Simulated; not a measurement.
# C6H7NSe at 3 levels of theory: results, times and hardware

C6H7NSe (SMILES C=Cc1[se]ccc1N) has 15 atoms, and is taken here as neutral and with spin multiplicity 1. A run at the CCSD(T)/def2-SVP level (165 basis functions) finished in 85 s, on 4 threads of an Arm Neoverse V1. Every run below took under five minutes.

Neighbour distances include: C–Se 1.86 to 1.89 Å, C–N 1.39 Å, C–C 1.35 to 1.44 Å, N–H 1.01 Å. Single points, computed with an electronic-structure code. Hardware for each run: 4 threads of an Arm Neoverse V1.

| Method | Basis | Energy (hartree) | Correlation energy (hartree) | Wall time | Notes |
| --- | --- | --- | --- | --- | --- |
| MP2 | def2-TZVPP (363 functions) | −2687.07647 | −1.44556 | 18 s | 16 frozen orbitals |
| CCSD(T) | def2-SVP (165 functions) | −2686.30503 | −1.29087 | 85 s | 16 frozen orbitals |

No cost ratio is given, since the runs differ in settings.

Another geometry was used too. Neighbour distances include: C–Se 1.85 to 1.89 Å, C–N 1.37 Å, C–C 1.33 to 1.44 Å, N–H 1.00 Å. Single point, computed with an electronic-structure code. Settings: def2-SVP (165 functions); no search from other starts. r²SCAN-D4 took 2.8 s on 4 threads of an Arm Neoverse V1. Result: energy −2688.44576 hartree.

The CCSD(T)/def2-SVP run was launched with `dft run input.yaml --threads 4 --pin off --max-ram 7830MiB --events-out events.jsonl --progress --plain --runs-dir runs`.

Each time is the wall time of a single run on a shared host, where other jobs can slow it. The program was a development build of December 2026, and later builds may differ in speed. Unless noted, its times include a search for a lower state from other starts. Results belong to these settings; their convergence is not shown here.
